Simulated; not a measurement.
C4H2F8 at 2 levels of theory: results, times and hardware

C4H2F8 has 14 atoms, and is taken here with a charge of +1 and with spin multiplicity 2. A run at the RPA@PBE0/def2-TZVP level (384 basis functions) finished in 16 s, on one NVIDIA H100 GPU and 4 threads of an AMD EPYC 7R13 (Zen 3).

Neighbour distances: C–F 1.32 to 1.36 Å, C–C 1.52 to 1.55 Å, C–H 1.09 Å. Single point, computed with an electronic-structure code. Settings: def2-TZVP (384 functions); restricted open-shell. RPA@PBE0 (12 frozen orbitals) took 16 s on one NVIDIA H100 GPU and 4 threads of an AMD EPYC 7R13 (Zen 3). Result: energy −951.62452 hartree, correlation energy −3.65498 hartree.

Another geometry was used too. Neighbour distances: C–F 1.27 to 1.38 Å, C–C 1.45 to 1.60 Å, C–H 1.10 to 1.14 Å. The geometry need not be a minimum. Single point with forces, run with an electronic-structure code. Settings: def2-mTZVPP (278 functions); unrestricted; density fitting. BLYP-D3(BJ)-ATM took 8.5 s on one NVIDIA H100 GPU and 4 threads of an AMD EPYC 7R13 (Zen 3). Result: energy −952.23786 hartree.

The RPA@PBE0/def2-TZVP run was launched with:
    dft run in.yaml --threads 4 --pin off --events-out ev --progress --plain --max-ram 46080MiB --backend cuda --devices 0, --max-vram 37GiB

Each time is the wall time of a single run on a host shared with other jobs, which makes it rough. Other jobs may have used the GPU too. The program was a development build of December 2026, and later builds may differ in speed. Unless noted, its times include a search for a lower state from other starts. The results hold for the settings shown, and need not be converged.
